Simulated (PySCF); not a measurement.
# Timings for C3H2N3OPmS3: BP86 and r²SCAN

C3H2N3OPmS3 has 13 atoms, and is taken here as neutral and with spin multiplicity 1. A run at the r²SCAN level (195 basis functions) finished in 20 s in PySCF, on 4 threads of an Arm Neoverse V1, building on an earlier run. Every run below took under a minute.

Neighbour distances include: Pm–O 2.46 Å, Pm–N 2.27 to 2.28 Å, C–S 1.58 Å, C–N 1.20 Å. Single points with forces, run with PySCF 2.14.0. Settings: Pm lcecp-1-SVP with ECP50, N def2-SVP, C def2-SVP, S def2-SVP, O def2-SVP, H def2-SVP (195 functions); density fitting; 4 f electrons in the core, outside the multiplicity; started from an earlier run. Hardware for each run: 4 threads of an Arm Neoverse V1.

| Method | Energy (hartree) | HOMO–LUMO gap (eV) | Dipole (D) | Wall time |
| --- | --- | --- | --- | --- |
| BP86 | −1583.46319 | 3.31 | 6.28 | 14 s |
| r²SCAN | −1583.01854 | 3.77 | 6.37 | 20 s |

No cost ratio is given, because of a start from an earlier run.

The r²SCAN run was launched with `OMP_NUM_THREADS=4 python run.py`.

Each time is the wall time of a single run on a host shared with other jobs, which makes it rough. Results belong to these settings; their convergence is not shown here.
